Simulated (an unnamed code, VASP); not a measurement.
# InAsN2 at 2 levels of theory: results, times and hardware

The system is a crystal of composition InAsN2. A relaxation of cell and atoms at the r²SCAN+rVV10 level (8 atoms, 12×12×2 k mesh) took 35 s in the unnamed code, on 4 threads of an Arm Neoverse V1.

Starting cell: 8 atoms, space group P6_3/mmc, edges of 2.959, 2.959 and 13.162 Å, angles of 90°, 90° and 120°, 12.47 Å³ per atom. Relaxation of cell and atoms, run with the unnamed code. Settings: plane waves to 500 eV with PAW; a 12×12×2 k mesh; no spin polarisation. r²SCAN+rVV10 took 35 s on 4 threads of an Arm Neoverse V1. Result: relaxed volume 12.41 Å³/atom, no gap.

The cell is the same as at the start above. Single point with forces and stress, run with VASP 6.6.1. Settings: plane waves to 600 eV with PAW (As, In_d, N); a 9×9×2 k mesh; no spin polarisation; PBEsol. Result: no gap, pressure 0.6 GPa, largest force 0.074 eV/Å.

The r²SCAN+rVV10 run was launched with `dft run input.yaml --threads 4 --pin off --max-ram 4608MiB --backend cpu --events-out ev --progress --plain --runs-dir out`.

Times are wall-clock times, each measured once on a shared host, where other jobs can slow it. The times of the unnamed code are those of a development build of December 2026. The results hold for the settings shown, and need not be converged.
